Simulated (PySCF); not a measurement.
# How long does PBE0 take for C7H12N2?

C7H12N2 (SMILES C=CC1C=NN(CC)C1) has 21 atoms, and is taken here as neutral and with spin multiplicity 1. An NMR calculation at the PBE0/pcSseg-1 level (213 basis functions) needed 30 s in PySCF, on 1 thread of an Arm Neoverse V2. Every run below took under a minute.

Neighbour distances: N–N 1.36 Å, C–N 1.28 to 1.46 Å, C–C 1.33 to 1.54 Å, C–H 1.09 to 1.11 Å. NMR calculations, run with PySCF 2.14.0 (with in-house routines). Settings: pcSseg-1 (213 functions); density fitting. Hardware for each run: 1 thread of an Arm Neoverse V2.
- KT3: 45 s; mean C shielding 105.6 ppm, mean H shielding 27.97 ppm, HOMO–LUMO gap 3.61 eV
- PBE0 (continuum solvent, chloroform): 30 s; mean C shielding 102.3 ppm, mean H shielding 27.76 ppm, HOMO–LUMO gap 5.61 eV

No ratio is drawn from the two times, since the runs differ in settings.

Each time is the wall time of a single run on a host shared with other jobs, which makes it rough. The results hold for the settings shown, and need not be converged.
